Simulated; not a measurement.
# CH4AlFSSi: results and run times by method

CH4AlFSSi has 9 atoms, and is taken here as neutral and with spin multiplicity 1. A run at the CCSD(T)/def2-TZVPP level (244 basis functions) needed 1.7 min, on 4 threads of an Arm Neoverse V1. Every run below took under five minutes.

Neighbour distances include: Al–S 2.39 Å, Al–Si 2.34 Å, C–S 1.81 Å, Si–C 1.90 Å. Single points, computed with an electronic-structure code. Each one ran with 4 threads of an Arm Neoverse V1.

| Method | Basis | Energy (hartree) | Correlation energy (hartree) | HOMO–LUMO gap (eV) | Dipole (D) | Wall time | Notes |
| --- | --- | --- | --- | --- | --- | --- | --- |
| PBE-D4 | def2-TZVPP (244 functions) | −1069.91027 | – | 3.91 | 1.65 | 2.7 s | also forces |
| r²SCAN-D4 | def2-TZVPP (244 functions) | −1070.35838 | – | 4.37 | 1.74 | 5.5 s | also forces |
| PBE0-D4 | def2-TZVPP (244 functions) | −1069.99096 | – | 5.74 | – | 3.5 s |  |
| ωB97M-V | def2-TZVPP (244 functions) | −1070.39304 | – | 9.34 | 1.97 | 13 s | also forces |
| ωB97X-V | def2-TZVPP (244 functions) | −1070.30436 | – | 9.79 | – | 9.0 s |  |
| B2PLYP | def2-TZVPP (244 functions) | −1070.03810 | – | – | – | 6.0 s | 17 frozen orbitals |
| MP2 | def2-QZVPP (444 functions) | −1068.91580 | −0.85712 | – | – | 20 s | 17 frozen orbitals |
| CCSD(T) | def2-TZVPP (244 functions) | −1068.89887 | −0.87330 | – | – | 1.7 min | 17 frozen orbitals |

With matching settings and hardware, r²SCAN-D4/def2-TZVPP took about 2.0 times as long as PBE-D4/def2-TZVPP, and ωB97M-V/def2-TZVPP about 4.8 times. No ratio to PBE-D4/def2-TZVPP is drawn for the other higher levels, since the runs differ in settings.

The CCSD(T)/def2-TZVPP run was launched with `dft run in.yaml --threads 4 --pin off --events-out ev --progress --plain --max-ram 10444MiB`.

Each time is the wall time of a single run on a host shared with other jobs, which makes it rough. The times of the program are those of a development build of December 2026. Unless noted, its times include a search for a lower state from other starts. Results belong to these settings; their convergence is not shown here.
